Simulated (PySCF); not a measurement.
# What CAM-B3LYP and PBE0 cost for C6H10O3Si

C6H10O3Si (SMILES CO[SiH](OC)c1ccco1) has 20 atoms, and is taken here as neutral and with spin multiplicity 1. An NMR calculation at the PBE0/pcSseg-1 level (227 basis functions) took 91 s in PySCF, on 1 thread of an Arm Neoverse N1. Every run below took under five minutes.

Neighbour distances include: Si–O 1.65 to 1.66 Å, Si–C 1.85 Å, C–O 1.34 to 1.40 Å, C–C 1.36 to 1.43 Å. NMR calculations, run with PySCF 2.14.0 (with in-house routines). Settings: pcSseg-1 (227 functions); density fitting. Each one ran with 1 thread of an Arm Neoverse N1.
- CAM-B3LYP: 1.9 min; mean C shielding 70.6 ppm, mean H shielding 26.47 ppm, HOMO–LUMO gap 8.92 eV
- PBE0 (also field gradients): 91 s; mean C shielding 75.1 ppm, mean H shielding 26.39 ppm, HOMO–LUMO gap 6.53 eV

No cost ratio is given, since the runs differ in settings.

Each time is the wall time of a single run on a host shared with other jobs, which makes it rough. Results belong to these settings; their convergence is not shown here.
